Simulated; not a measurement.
# GeSbH2O2 at 2 levels of theory: results, times and hardware

GeSbH2O2 has 6 atoms, and is taken here with a charge of +1 and with spin multiplicity 3, which need not be its ground state. A run at the PBE0/def2-TZVPD level (208 basis functions) took 24 s, on 1 thread of an Arm Neoverse V2. Every run below took under a minute.

Neighbour distances include: Ge–Sb 3.10 Å, Sb–O 2.01 to 2.14 Å, Ge–O 1.77 to 2.01 Å, Sb–H 1.72 Å. Single point, computed with an electronic-structure code. Settings: def2-TZVPD (208 functions); unrestricted; core potential. PBE0 took 24 s on 1 thread of an Arm Neoverse V2. Result: energy −2468.24273 hartree.

Another geometry was used too. Neighbour distances include: Ge–Sb 3.11 Å, Sb–O 1.99 to 2.19 Å, Ge–O 1.72 to 2.07 Å, Sb–H 1.70 Å. Single point, run with an electronic-structure code. Settings: def2-SVP (96 functions); unrestricted; no search from other starts; core potential. r²SCAN-D4 took 6.9 s on 1 thread of an Arm Neoverse V2. Result: energy −2468.20657 hartree.

The PBE0/def2-TZVPD run was launched with `dft run input.yaml --threads 1 --pin off --max-ram 2610MiB --events-out events.jsonl --progress --plain --runs-dir runs`.

Times are wall-clock times, each measured once on a host shared with other jobs, which makes it rough. The program was a development build of December 2026, and later builds may differ in speed. Unless noted, its times include a search for a lower state from other starts. The results hold for the settings shown, and need not be converged.
